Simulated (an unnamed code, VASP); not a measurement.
# Mo16S31F at 3 levels of theory: results, times and hardware

The system is a slab of composition Mo16S31F. A run at the HSE06 level (48 atoms, 1×1×1 k mesh) took 36 s in the unnamed code, on one NVIDIA GB200 GPU and 8 threads of an Arm Neoverse V2.

Cell: 48 atoms, edges of 12.562, 12.562 and 18.000 Å, angles of 90°, 90° and 120°. Single points with forces, populations and analysis of states, run with the unnamed code. Settings: a 1×1×1 k mesh; spin-polarised. Each one ran with one NVIDIA GB200 GPU and 8 threads of an Arm Neoverse V2.
- r²SCAN (plane waves to 500 eV with PAW): 9.7 s; gap 0.86 eV, largest force 0.211 eV/Å, net moment 1.00 μB
- HSE06 (plane waves to 420 eV with PAW): 36 s; gap 1.60 eV, largest force 0.277 eV/Å, net moment 1.00 μB

No ratio is drawn from the two times, since the runs differ in settings.

The cell is the same as above. Single points with forces, stress and populations, computed with VASP 6.6.1. Settings: a 1×1×1 k mesh; spin-polarised. Each run used one NVIDIA H100 GPU and 4 MPI ranks on an AMD EPYC 7R13 (Zen 3).
- PBEsol (plane waves to 520 eV with PAW (F, Mo_sv, S)): largest force 0.078 eV/Å, net moment 0.98 μB
- r²SCAN (plane waves to 580 eV with PAW (F, Mo_sv, S); also fields on a grid): gap 0.85 eV, largest force 0.214 eV/Å, net moment 1.00 μB

The HSE06 run was launched with `dft run in.yaml --threads 8 --pin off --max-ram 118750MiB --runs-dir r --events-out ev --progress --plain --backend cuda --devices 0, --max-vram 170GiB`.

Times are wall-clock times, each measured once on a shared host, where other jobs can slow it. Other jobs may have used the GPU too. The unnamed code was a development build of December 2026, and later builds may differ in speed. With spin, its times can include a search for a lower state. Gaps lie between the cell's highest filled and lowest empty level on the k mesh. The results hold for the settings shown, and need not be converged.
